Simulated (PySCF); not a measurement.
# C2H6Nd at 2 levels of theory: results, times and hardware

C2H6Nd has 9 atoms, and is taken here with a charge of +1 and with spin multiplicity 1. A run at the M06-L level (91 basis functions) needed 8.4 s in PySCF, on 2 threads of an Arm Neoverse V2, building on an earlier run.

Neighbour distances: Nd–C 2.31 Å, Nd–H 2.87 to 2.90 Å, C–H 1.11 Å. Single points with forces, run with PySCF 2.14.0. Settings: Nd lcecp-1-SVP with ECP49, C def2-SVP, H def2-SVP (91 functions); density fitting; 3 f electrons in the core, outside the multiplicity; started from an earlier run. Each run used 2 threads of an Arm Neoverse V2.
- M06-L: 8.4 s; energy −113.41491 hartree, HOMO–LUMO gap 3.51 eV
- HF: 1.9 s; energy −112.40579 hartree, HOMO–LUMO gap 9.35 eV

No cost ratio is given, because of a start from an earlier run.

The M06-L run was launched with `OMP_NUM_THREADS=2 python run.py`.

Each time is the wall time of a single run on a host shared with other jobs, which makes it rough. The results hold for the settings shown, and need not be converged.
